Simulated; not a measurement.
# Bi2SO2 at 5 levels of theory: results, times and hardware

The system is a crystal of composition Bi2SO2. A run at the HSE06 level (5 atoms, 6×6×6 k mesh) took 80 s, on one NVIDIA H100 GPU and 2 threads of an AMD EPYC 7R13 (Zen 3). Every run below took under five minutes.

Cell: 5 atoms, space group I4/mmm, edges of 6.557 Å, angles of 146.1°, 146.1° and 48.7°, 17.48 Å³ per atom. Single points with forces, stress and bands on a path, run with an electronic-structure code. Settings: no spin polarisation.
- PBE (plane waves to 420 eV with PAW; 10×10×10 mesh): 6.7 s on 2 threads of an AMD EPYC 7R13 (Zen 3); gap 0.87 eV, pressure 4.5 GPa, largest force 0.437 eV/Å
- r²SCAN (plane waves to 500 eV with PAW; 10×10×10 mesh): 14 s on 2 threads of an AMD EPYC 7R13 (Zen 3); gap 1.21 eV, pressure 1.3 GPa, largest force 0.003 eV/Å
- HSE06 (plane waves to 420 eV with PAW; 6×6×6 mesh): 80 s on one NVIDIA H100 GPU and 2 threads of an AMD EPYC 7R13 (Zen 3); gap 1.54 eV, pressure −0.3 GPa, largest force 0.175 eV/Å
- PBE0 (plane waves to 420 eV with PAW; 6×6×6 mesh; also fields on a grid): 77 s on one NVIDIA H100 GPU and 2 threads of an AMD EPYC 7R13 (Zen 3); gap 2.18 eV, pressure −0.3 GPa, largest force 0.189 eV/Å

No ratio to PBE is drawn for r²SCAN, HSE06 or PBE0, since the runs differ in hardware or settings.

Starting cell: 5 atoms, space group I4/mmm, edges of 6.565 Å, angles of 146°, 146° and 48.8°, 17.58 Å³ per atom. Relaxation of cell and atoms, computed with an electronic-structure code. Settings: plane waves to 500 eV with PAW; an 8×8×8 k mesh; no spin polarisation. r²SCAN+rVV10 took 59 s on 2 threads of an AMD EPYC 7R13 (Zen 3). Result: relaxed volume 17.48 Å³/atom, gap 1.18 eV.

The r²SCAN+rVV10 run was launched with `dft run input.yaml --threads 2 --pin off --max-ram 29491MiB --backend cpu --events-out ev --progress --plain --runs-dir out`.

Each time is the wall time of a single run on a shared host, where other jobs can slow it. Other jobs may have used the GPU too. The program was a development build of December 2026, and later builds may differ in speed. Gaps are read on the k mesh, which can miss the band edges. The results hold for the settings shown, and need not be converged.
